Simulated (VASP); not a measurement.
What revPBE and r²SCAN cost for MnNiO3

The system is a crystal of composition MnNiO3. A run at the r²SCAN level (10 atoms, 5×5×5 k mesh) took 2.1 min in VASP, with 1 MPI rank on an Intel Xeon Platinum 8559C (Emerald Rapids).

Cell: 10 atoms, space group Pm-3m, edges of 4.821 Å, angles of 60°, 7.93 Å³ per atom. Single points, run with VASP 6.6.1. Settings: plane waves to 520 eV with PAW (Mn_pv, Ni, O); a 5×5×5 k mesh; no spin polarisation. Each run used 1 MPI rank on an Intel Xeon Platinum 8559C (Emerald Rapids).

Method  Gap (eV)  Pressure (GPa)  Wall time
revPBE  none      69.4            47 s
r²SCAN  none      57.7            2.1 min

No ratio is drawn from the two times, since the runs differ in settings. The time of r²SCAN includes a first step with PBE, which took 37 s.

Each step of the r²SCAN run was launched with:
    mpirun -np 1 vasp_std > vasp.out

Each time is the wall time of a single run on a shared host, where other jobs can slow it. The results hold for the settings shown, and need not be converged.
